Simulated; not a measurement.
# GeSi2SbH5: results and run times by method

GeSi2SbH5 (SMILES [SiH2]1[GeH]2[SiH2][Sb]12) has 9 atoms, and is taken here as neutral and with spin multiplicity 3, which need not be its ground state. A run at the PBE0/def2-TZVPD level (241 basis functions) needed 33 s, on 2 threads of an AMD EPYC 7R43 (Zen 3). Every run below took under a minute.

Neighbour distances include: Ge–Sb 2.87 Å, Si–Sb 2.55 Å, Ge–Si 2.36 Å, Ge–H 1.54 Å. Single point, computed with an electronic-structure code. Settings: def2-TZVPD (241 functions); unrestricted; core potential. PBE0 took 33 s on 2 threads of an AMD EPYC 7R43 (Zen 3). Result: energy −2898.70030 hartree.

Another geometry was used too. Neighbour distances include: Ge–Sb 2.89 Å, Si–Sb 2.55 Å, Ge–Si 2.36 Å, Ge–H 1.54 Å. Single point, computed with an electronic-structure code. Settings: def2-SVP (119 functions); unrestricted; no search from other starts; core potential. r²SCAN-D4 took 8.1 s on 2 threads of an AMD EPYC 7R43 (Zen 3). Result: energy −2898.77058 hartree.

The PBE0/def2-TZVPD run was launched with `dft run input.yaml --threads 2 --pin off --max-ram 4350MiB --events-out events.jsonl --progress --plain --runs-dir runs`.

Each time is the wall time of a single run on a host shared with other jobs, which makes it rough. The times of the program are those of a development build of December 2026. Unless noted, its times include a search for a lower state from other starts. The results hold for the settings shown, and need not be converged.
